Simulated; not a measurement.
How long does PBE0 take for SnSiBrCl2?

SnSiBrCl2 has 5 atoms, and is taken here with a charge of +1 and with spin multiplicity 3, which need not be its ground state. A run at the PBE0/def2-TZVPD level (248 basis functions) took 29 s, on 2 threads of an Intel Xeon Platinum 8259CL (Cascade Lake). Every run below took under a minute.

Neighbour distances: Sn–Br 2.75 Å, Sn–Si 2.64 Å, Si–Br 2.41 Å, Si–Cl 2.02 Å. Single point, run with an electronic-structure code. Settings: def2-TZVPD (248 functions); unrestricted; core potential. PBE0 took 29 s on 2 threads of an Intel Xeon Platinum 8259CL (Cascade Lake). Result: energy −3997.50638 hartree.

Another geometry was used too. Neighbour distances: Sn–Br 2.73 Å, Sn–Si 2.65 Å, Si–Br 2.45 Å, Si–Cl 2.03 Å. Single point, computed with an electronic-structure code. Settings: def2-SVP (112 functions); unrestricted; no search from other starts; core potential. r²SCAN-D4 took 4.2 s on 2 threads of an Intel Xeon Platinum 8259CL (Cascade Lake). Result: energy −3997.46752 hartree.

The PBE0/def2-TZVPD run was launched with:
    dft run input.yaml --threads 2 --pin off --max-ram 4350MiB --events-out events.jsonl --progress --plain --runs-dir runs

Times are wall-clock times, each measured once on a host shared with other jobs, which makes it rough. The program was a development build of December 2026, and later builds may differ in speed. Unless noted, its times include a search for a lower state from other starts. Results belong to these settings; their convergence is not shown here.
